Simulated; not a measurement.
Ta3 at 9 levels of theory: results, times and hardware

Ta3 has 3 atoms, and is taken here with a charge of +1 and with spin multiplicity 1. A run at the RPA@PBE/def2-TZVP level (120 basis functions) needed 6.0 s, on 4 threads of an Intel Xeon Platinum 8488C (Sapphire Rapids), building on an earlier run. Every run below took under a minute.

Neighbour distances: Ta–Ta 2.40 to 2.58 Å. Single points, computed with an electronic-structure code. Settings: def2-TZVP (120 functions); no search from other starts; core potential; started from an earlier run. Each run used 4 threads of an Intel Xeon Platinum 8488C (Sapphire Rapids).

Method     Energy (hartree)  Correlation energy (hartree)  HOMO–LUMO gap (eV)  Wall time  Notes
PBE-D4     −170.71753        –                             0.11                1.0 s
revPBE-D4  −170.81323        –                             0.13                1.1 s
r²SCAN-D4  −170.65439        –                             0.36                11 s       also forces
LC-ωPBE    −170.49103        –                             6.07                3.0 s
ωB97M-V    −170.24884        –                             5.60                14 s
ωB97X-V    −170.39252        –                             5.77                12 s
PBE-QIDH   −170.22413        –                             –                   2.4 s      no frozen orbitals
MP2        −169.79605        −1.20117                      –                   5.5 s      no frozen orbitals
RPA@PBE    −170.01346        −1.51743                      –                   6.0 s      no frozen orbitals

No ratio to PBE-D4 is drawn for the higher levels, because of different settings or a start from an earlier run.

The RPA@PBE run was launched with:
    dft run in.yaml --threads 4 --pin off --events-out ev --progress --plain --max-ram 3916MiB

Times are wall-clock times, each measured once on a host shared with other jobs, which makes it rough. The times of the program are those of a development build of December 2026. The results hold for the settings shown, and need not be converged.
